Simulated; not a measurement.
# How long does r²SCAN take for CuSiNH3Cl?

CuSiNH3Cl (SMILES Cl[SiH]=[NH+][CuH-]) has 7 atoms, and is taken here as neutral and with spin multiplicity 1. A run at the r²SCAN-D4/def2-SVP level (96 basis functions) finished in 6.0 s, on 1 thread of an Intel Xeon at 2.5 GHz (Skylake/Cascade Lake). Every run below took under ten seconds.

Neighbour distances include: Cu–N 1.94 Å, Si–Cl 1.99 Å, Si–N 1.64 Å, Cu–H 1.47 Å. Single points, computed with an electronic-structure code. Hardware for each run: 1 thread of an Intel Xeon at 2.5 GHz (Skylake/Cascade Lake).

| Method | Basis | Energy (hartree) | Wall time | Notes |
| --- | --- | --- | --- | --- |
| r²SCAN-D4 | def2-SVP (96 functions) | −2446.16995 | 6.0 s | no search from other starts |
| HF | STO-3G (44 functions) | −2415.87876 | 7.2 s |  |

No ratio is drawn from the two times, since the runs differ in settings.

The r²SCAN-D4/def2-SVP run was launched with `dft run input.yaml --threads 1 --pin off --max-ram 2610MiB --events-out events.jsonl --progress --plain --runs-dir runs`.

Times are wall-clock times, each measured once on a shared host, where other jobs can slow it. The program was a development build of December 2026, and later builds may differ in speed. Unless noted, its times include a search for a lower state from other starts. The results hold for the settings shown, and need not be converged.
